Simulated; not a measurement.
# What PBE and r²SCAN cost for Mg2TiN2

The system is a crystal of composition Mg2TiN2. A run at the r²SCAN level (5 atoms, 12×12×12 k mesh) took 41 s, on 1 thread of an Intel Xeon at 2.7 GHz. Every run below took under five minutes.

Cell: 5 atoms, space group Immm, edges of 5.341 Å, angles of 147.2°, 131.4° and 59.8°, 12.25 Å³ per atom. Single points with forces and stress, run with an electronic-structure code. Settings: a 12×12×12 k mesh; no spin polarisation. Each one ran with 1 thread of an Intel Xeon at 2.7 GHz.

| Method | Basis | Gap (eV) | Pressure (GPa) | Largest force (eV/Å) | Wall time | Notes |
| --- | --- | --- | --- | --- | --- | --- |
| PBE | PAW, 420 eV | none | 0.0 | 0.000 | 98 s | also bands on a path, DOS, Bader charges, populations and fields on a grid |
| r²SCAN | PAW, 500 eV | none | −2.7 | 0.083 | 41 s |  |

No cost ratio is given, since the runs differ in settings.

The r²SCAN run was launched with `dft run input.yaml --threads 1 --pin off --max-ram 2560MiB --backend cpu --events-out ev --progress --plain --runs-dir out`.

Times are wall-clock times, each measured once on a host shared with other jobs, which makes it rough. The program was a development build of December 2026, and later builds may differ in speed. Results belong to these settings; their convergence is not shown here.
